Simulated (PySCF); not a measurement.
# C6H8S2: results and run times by method

C6H8S2 (SMILES CC#CC1SCCS1) has 16 atoms, and is taken here as neutral and with spin multiplicity 1. An NMR calculation at the PBE0/pcSseg-1 level (190 basis functions) took 38 s in PySCF, on 1 thread of an Arm Neoverse V1. Every run below took under a minute.

Neighbour distances: C–S 1.82 to 1.85 Å, C–C 1.20 to 1.51 Å, C–H 1.09 Å. NMR calculations with field gradients, computed with PySCF 2.14.0 (with in-house routines). Settings: density fitting. Hardware for each run: 1 thread of an Arm Neoverse V1.

| Method | Basis | Mean C shielding (ppm) | Mean H shielding (ppm) | HOMO–LUMO gap (eV) | Wall time | Notes |
| --- | --- | --- | --- | --- | --- | --- |
| B97-2 | 6-31G* (136 functions) | 147.7 | 29.63 | 5.89 | 23 s |  |
| PBE0 | pcSseg-1 (190 functions) | 133.4 | 28.72 | 6.21 | 38 s | also fields on a grid |

No ratio is drawn from the two times, since the runs differ in settings.

Each time is the wall time of a single run on a shared host, where other jobs can slow it. Results belong to these settings; their convergence is not shown here.
